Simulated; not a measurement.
# How long does CCSD(T) take for C2H5Si?

C2H5Si has 8 atoms, and is taken here with a charge of +1 and with spin multiplicity 1. A run at the CCSD(T)/def2-TZVP level (129 basis functions) needed 11 s, on 1 thread of an Intel Xeon Platinum 8259CL (Cascade Lake). Every run below took under a minute.

Neighbour distances: Si–C 1.79 Å, C–C 1.36 Å, Si–H 1.48 Å, C–H 1.10 Å. Single points, computed with an electronic-structure code. Settings: def2-TZVP (129 functions). Each run used 1 thread of an Intel Xeon Platinum 8259CL (Cascade Lake).

| Method | Energy (hartree) | Correlation energy (hartree) | Wall time | Notes |
| --- | --- | --- | --- | --- |
| PBE | −368.14268 | – | 2.1 s |  |
| SVWN5 | −366.48654 | – | 1.2 s |  |
| r²SCAN | −368.32483 | – | 3.9 s |  |
| HF | −367.31048 | – | 1.1 s |  |
| B3LYP | −368.43528 | – | 2.7 s |  |
| PBE0-D4 | −368.18473 | – | 2.5 s |  |
| ωB97M-V | −368.33835 | – | 9.3 s |  |
| B2PLYP | −368.20867 | – | 4.5 s | 7 frozen orbitals |
| MP2 | −367.71180 | −0.40132 | 2.1 s | 7 frozen orbitals |
| CCSD(T) | −367.76935 | −0.45887 | 11 s | 7 frozen orbitals |

On like hardware and at like settings, ωB97M-V took about 4.4 times as long as PBE, B2PLYP about 2.2 times and MP2 about as long. No ratio to PBE is drawn for CCSD(T), since the runs differ in settings. MP2 gives 87 % of the correlation energy of CCSD(T).

The CCSD(T) run was launched with `dft run run.yaml --threads 1 --pin off --max-ram 3480MiB --events-out events.jsonl --progress --plain --runs-dir runs`.

Times are wall-clock times, each measured once on a host shared with other jobs, which makes it rough. The program was a development build of December 2026, and later builds may differ in speed. Unless noted, its times include a search for a lower state from other starts. Results belong to these settings; their convergence is not shown here.
